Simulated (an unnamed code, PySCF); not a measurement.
Timings for C4H6O2: r²SCAN and more

C4H6O2 (SMILES C=C1COCO1) has 12 atoms, and is taken here as neutral and with spin multiplicity 1.

Neighbour distances: C–O 1.37 to 1.41 Å, C–C 1.32 to 1.51 Å, C–H 1.07 to 1.11 Å. Single points, run with the unnamed code. Each one ran with 4 threads of an Arm Neoverse V1.

Method     Basis                     Energy (hartree)  Wall time  Notes
r²SCAN-D4  def2-SVP (114 functions)  −306.03893        1.3 s      no search from other starts
HF         STO-3G (36 functions)     −300.77610        0.14 s

No cost ratio is given, since the runs differ in settings.

Another geometry was used too. Neighbour distances: C–O 1.36 to 1.41 Å, C–C 1.33 to 1.51 Å, C–H 1.09 to 1.11 Å. NMR calculation with field gradients and fields on a grid, computed with PySCF 2.14.0 (with in-house routines). Settings: pcSseg-2 (300 functions); density fitting; WP04. Result: mean C shielding 64.3 ppm, mean H shielding 27.15 ppm, HOMO–LUMO gap 6.16 eV.

The r²SCAN-D4/def2-SVP run was launched with:
    dft run input.yaml --threads 4 --pin off --max-ram 8700MiB --events-out events.jsonl --progress --plain --runs-dir runs

Each time is the wall time of a single run on a host shared with other jobs, which makes it rough. The times of the unnamed code are those of a development build of December 2026. Unless noted, its times include a search for a lower state from other starts. The results hold for the settings shown, and need not be converged.
